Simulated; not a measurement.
# How long does CCSD(T) take for CH2BeO?

CH2BeO (SMILES [BeH-]1[CH]=[O+]1) has 5 atoms, and is taken here as neutral and with spin multiplicity 1. A run at the CCSD(T)/def2-TZVPP level (109 basis functions) took 13 s, on 1 thread of an Intel Xeon at 2.5 GHz (Skylake/Cascade Lake). Every run below took under a minute.

Neighbour distances include: C–O 1.27 Å, Be–O 1.61 Å, Be–C 1.67 Å, C–H 1.10 Å. Single points, run with an electronic-structure code. Each one ran with 1 thread of an Intel Xeon at 2.5 GHz (Skylake/Cascade Lake).
- PBE0 (def2-TZVPD, 117 functions; also forces): 4.2 s; energy −129.12478 hartree, HOMO–LUMO gap 5.42 eV, dipole 2.34 D
- CCSD(T) (def2-TZVPP, 109 functions; 2 frozen orbitals): 13 s; energy −129.04089 hartree, correlation energy −0.49546 hartree

No ratio is drawn from the two times, since the runs differ in settings.

Another geometry was used too. Neighbour distances include: C–O 1.25 Å, Be–O 1.64 Å, Be–C 1.65 Å, C–H 1.10 Å. Single point, run with an electronic-structure code. Settings: def2-SVP (47 functions); no search from other starts. r²SCAN-D4 took 1.5 s on 1 thread of an Intel Xeon at 2.5 GHz (Skylake/Cascade Lake). Result: energy −129.05211 hartree.

The CCSD(T)/def2-TZVPP run was launched with `dft run input.yaml --threads 1 --pin off --max-ram 2610MiB --events-out events.jsonl --progress --plain --runs-dir runs`.

Times are wall-clock times, each measured once on a host shared with other jobs, which makes it rough. The times of the program are those of a development build of December 2026. Unless noted, its times include a search for a lower state from other starts. Results belong to these settings; their convergence is not shown here.
